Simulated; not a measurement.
# What LDA and CCSD(T) cost for CH5BBrN

CH5BBrN (SMILES CB(N)Br) has 9 atoms, and is taken here as neutral and with spin multiplicity 1. A run at the CCSD(T)/def2-TZVPP level (211 basis functions) took 60 s, on 4 threads of an AMD EPYC 7B13 (Zen 3).

Neighbour distances include: B–Br 1.95 Å, B–N 1.39 Å, B–C 1.56 Å, N–H 1.01 Å. Single points, run with an electronic-structure code. Hardware for each run: 4 threads of an AMD EPYC 7B13 (Zen 3).

| Method | Basis | Energy (hartree) | Correlation energy (hartree) | HOMO–LUMO gap (eV) | Dipole (D) | Wall time | Notes |
| --- | --- | --- | --- | --- | --- | --- | --- |
| LDA | def2-TZVPP (211 functions) | −2690.34214 | – | 6.01 | – | 0.85 s |  |
| BLYP-D4 | def2-TZVPP (211 functions) | −2695.00196 | – | 6.09 | – | 1.4 s |  |
| B97M-V | def2-TZVPP (211 functions) | −2694.56497 | – | 6.96 | – | 4.6 s |  |
| r²SCAN-D4 | def2-TZVPP (211 functions) | −2694.93654 | – | 6.77 | 2.83 | 2.6 s | also forces |
| HSE06-D4 | def2-TZVPP (211 functions) | −2694.57791 | – | 7.61 | – | 1.9 s |  |
| PBE0-D4 | def2-TZVPP (211 functions) | −2694.58115 | – | 8.39 | – | 1.8 s |  |
| ωB97X-V | def2-TZVPP (211 functions) | −2694.75269 | – | 12.69 | – | 4.2 s |  |
| B2PLYP | def2-TZVPP (211 functions) | −2694.53167 | – | – | – | 3.1 s | 12 frozen orbitals |
| MP2 | def2-QZVPP (410 functions) | −2693.65510 | −1.11816 | – | – | 12 s | 12 frozen orbitals |
| RPA@PBE | def2-TZVPP (211 functions) | −2693.66098 | −1.22111 | – | – | 3.0 s | 12 frozen orbitals |
| CCSD(T) | def2-TZVPP (211 functions) | −2693.30902 | −0.82701 | – | – | 60 s | 12 frozen orbitals |

At the same numerical settings on the same kind of machine, B2PLYP/def2-TZVPP took about 2.1 times as long as BLYP-D4/def2-TZVPP, RPA@PBE/def2-TZVPP about 2.0 times and CCSD(T)/def2-TZVPP about 41 times. No ratio to BLYP-D4/def2-TZVPP is drawn for r²SCAN-D4/def2-TZVPP or MP2/def2-QZVPP, since the runs differ in settings.

The CCSD(T)/def2-TZVPP run was launched with `dft run in.yaml --threads 4 --pin off --events-out ev --progress --plain --max-ram 10444MiB`.

Times are wall-clock times, each measured once on a shared host, where other jobs can slow it. The program was a development build of December 2026, and later builds may differ in speed. Unless noted, its times include a search for a lower state from other starts. Results belong to these settings; their convergence is not shown here.
